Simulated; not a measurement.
How long does r²SCAN take for V2MnO6?

The system is a crystal of composition V2MnO6. A run at the r²SCAN+U level (18 atoms, 4×7×4 k mesh) needed 1.9 min, on 4 threads of an Intel Xeon Platinum 8259CL (Cascade Lake).

Cell: 18 atoms, space group C2/m, edges of 9.939, 4.969 and 6.763 Å, angles of 111.1°, 111.1° and 41.7°, 11.39 Å³ per atom. Single points with forces and stress, computed with an electronic-structure code. Settings: a 4×7×4 k mesh; no spin polarisation.

Method    Basis                         Gap (eV)  Pressure (GPa)  Largest force (eV/Å)  Wall time  Hardware                                              Notes
PBE       PAW (an earlier set), 420 eV  none      −3.1            2.489                 20 s       4 threads, AMD EPYC 9R14 (Zen 4)
r²SCAN+U  PAW (an earlier set), 500 eV  none      −7.0            1.336                 1.9 min    4 threads, Intel Xeon Platinum 8259CL (Cascade Lake)  U = 2.7 eV on Mn, 1 eV on V

No cost ratio is given, since the runs differ in hardware and settings. The forces show that the atoms are well away from equilibrium.

The r²SCAN+U run was launched with:
    dft run input.yaml --threads 4 --pin off --max-ram 10240MiB --backend cpu --events-out ev --progress --plain --runs-dir out

Times are wall-clock times, each measured once on a host shared with other jobs, which makes it rough. The times of the program are those of a development build of December 2026. Results belong to these settings; their convergence is not shown here.
